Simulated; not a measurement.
# What PBE0 and CCSD(T) cost for LiAlSeO

LiAlSeO (SMILES [Li][Se][Al+][O-]) has 4 atoms, and is taken here as neutral and with spin multiplicity 1. A run at the CCSD(T)/def2-TZVPP level (140 basis functions) took 14 s, on 2 threads of an AMD EPYC 7R43 (Zen 3).

Neighbour distances: Al–Se 2.23 Å, Li–Se 2.32 Å, Al–O 1.60 Å. Single points, run with an electronic-structure code. Hardware for each run: 2 threads of an AMD EPYC 7R43 (Zen 3).

| Method | Basis | Energy (hartree) | Correlation energy (hartree) | HOMO–LUMO gap (eV) | Dipole (D) | Wall time | Notes |
| --- | --- | --- | --- | --- | --- | --- | --- |
| PBE0 | def2-TZVPD (157 functions) | −2726.36831 | – | 4.57 | 8.74 | 6.9 s | also forces |
| CCSD(T) | def2-TZVPP (140 functions) | −2724.85386 | −0.65102 | – | – | 14 s | 15 frozen orbitals |

No cost ratio is given, since the runs differ in settings.

The CCSD(T)/def2-TZVPP run was launched with `dft run input.yaml --threads 2 --pin off --max-ram 4350MiB --events-out events.jsonl --progress --plain --runs-dir runs`.

Each time is the wall time of a single run on a host shared with other jobs, which makes it rough. The times of the program are those of a development build of December 2026. Unless noted, its times include a search for a lower state from other starts. The results hold for the settings shown, and need not be converged.
